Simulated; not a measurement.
# The cost of calculations on GeSiH5Cl

GeSiH5Cl has 8 atoms, and is taken here with a charge of −1 and with spin multiplicity 2. A run at the MP2/def2-SVP level (93 basis functions) finished in 1.9 s, on 1 thread of an Arm Neoverse V2. Every run below took under a minute.

Neighbour distances: Ge–Si 2.55 Å, Si–Cl 2.33 Å, Ge–H 1.57 to 1.60 Å, Si–H 1.51 Å. Single points, run with an electronic-structure code. Settings: def2-SVP (93 functions); unrestricted. Hardware for each run: 1 thread of an Arm Neoverse V2.

| Method | Energy (hartree) | Correlation energy (hartree) | Wall time | Notes |
| --- | --- | --- | --- | --- |
| PBE | −2828.57227 | – | 2.9 s |  |
| r²SCAN | −2829.18194 | – | 8.4 s |  |
| HF | −2826.22502 | – | 2.0 s |  |
| B3LYP | −2829.32352 | – | 4.8 s |  |
| ωB97M-V | −2829.05434 | – | 23 s |  |
| MP2 | −2826.69842 | −0.47341 | 1.9 s | 19 frozen orbitals |

No ratio to PBE is drawn for the higher levels, because of searches for a lower state.

The MP2 run was launched with `dft run molecule.yaml --threads 1 --pin off --max-ram 3480MiB --events-out events.jsonl --progress --plain --runs-dir runs`.

Each time is the wall time of a single run on a shared host, where other jobs can slow it. The program was a development build of December 2026, and later builds may differ in speed. Unless noted, its times include a search for a lower state from other starts. The results hold for the settings shown, and need not be converged.
